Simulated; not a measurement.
# What PBE and r²SCAN cost for CH6GaO

CH6GaO has 9 atoms, and is taken here as neutral and with spin multiplicity 2. A geometry optimisation at the r²SCAN/def2-SVP level (90 basis functions) needed 36 s, on 4 threads of an AMD EPYC 7R43 (Zen 3). Every run below took under a minute.

Neighbour distances at the start: Ga–O 1.79 Å, Ga–H 1.56 to 1.57 Å, O–H 0.97 Å, C–H 1.09 Å. No bond of normal length joins GaH3O and CH3, which come within 2.31 Å. Geometry optimisation, computed with an electronic-structure code. Settings: def2-SVP (90 functions); unrestricted. r²SCAN took 36 s on 4 threads of an AMD EPYC 7R43 (Zen 3). Result: energy −2041.31593 hartree, dipole 1.56 D.

Neighbour distances at the start: Ga–O 1.81 Å, Ga–H 1.57 to 1.58 Å, O–H 0.97 Å, C–H 1.10 Å. No bond of normal length joins GaH3O and CH3, which come within 2.31 Å. Geometry optimisation, computed with an electronic-structure code. Settings: def2-SVP (90 functions); unrestricted. PBE took 11 s on 2 threads of an Intel Xeon 6975P-C (Granite Rapids). Result: energy −2040.94399 hartree, dipole 1.58 D.

The r²SCAN run was launched with `dft run input.yaml --threads 4 --pin off --max-ram 5120MiB --backend cpu --events-out ev --progress --plain --runs-dir out`.

Each time is the wall time of a single run on a shared host, where other jobs can slow it. The program was a development build of December 2026, and later builds may differ in speed. Unless noted, its times include a search for a lower state from other starts. Results belong to these settings; their convergence is not shown here.
